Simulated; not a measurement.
# How long does r²SCAN take for NbC7?

The system is a crystal of composition NbC7. A run at the r²SCAN level (16 atoms, 12×12×4 k mesh) finished in 1.7 min, on 1 thread of an Intel Xeon Platinum 8375C (Ice Lake).

Cell: 16 atoms, space group P-3m1, edges of 4.206, 4.206 and 13.907 Å, angles of 90°, 90° and 120°, 13.32 Å³ per atom. Single points with forces and stress, computed with an electronic-structure code. Settings: no spin polarisation. Hardware for each run: 1 thread of an Intel Xeon Platinum 8375C (Ice Lake).
- PBE (plane waves to 420 eV with PAW; 6×6×2 mesh): 8.5 s; no gap, pressure 0.1 GPa, largest force 0.145 eV/Å
- r²SCAN (plane waves to 500 eV with PAW; 12×12×4 mesh): 1.7 min; no gap, pressure −2.6 GPa, largest force 0.200 eV/Å

No ratio is drawn from the two times, since the runs differ in settings.

The r²SCAN run was launched with `dft run input.yaml --threads 1 --pin off --max-ram 2560MiB --backend cpu --events-out ev --progress --plain --runs-dir out`.

Each time is the wall time of a single run on a shared host, where other jobs can slow it. The program was a development build of December 2026, and later builds may differ in speed. Results belong to these settings; their convergence is not shown here.
